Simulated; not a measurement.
How long does r²SCAN take for LiIn?

The system is a crystal of composition LiIn. A relaxation of cell and atoms at the r²SCAN level (4 atoms, 12×12×12 k mesh) took 63 s, on 1 thread of an Arm Neoverse V1. Every run below took under five minutes.

Starting cell: 4 atoms, space group Fd-3m, edges of 4.798 Å, angles of 60°, 19.53 Å³ per atom. Relaxations of cell and atoms, run with an electronic-structure code. Settings: a 12×12×12 k mesh; no spin polarisation. Each one ran with 1 thread of an Arm Neoverse V1.

Method  Basis        Relaxed volume (Å³/atom)  Gap (eV)  Wall time
PBE     PAW, 420 eV  20.52                     none      42 s
PBEsol  PAW, 420 eV  19.44                     none      24 s
r²SCAN  PAW, 500 eV  19.89                     none      63 s

No ratio to PBE is drawn for r²SCAN, since the runs differ in settings.

The r²SCAN run was launched with:
    dft run input.yaml --threads 1 --pin off --max-ram 2560MiB --backend cpu --events-out ev --progress --plain --runs-dir out

Times are wall-clock times, each measured once on a host shared with other jobs, which makes it rough. The times of the program are those of a development build of December 2026. Results belong to these settings; their convergence is not shown here.
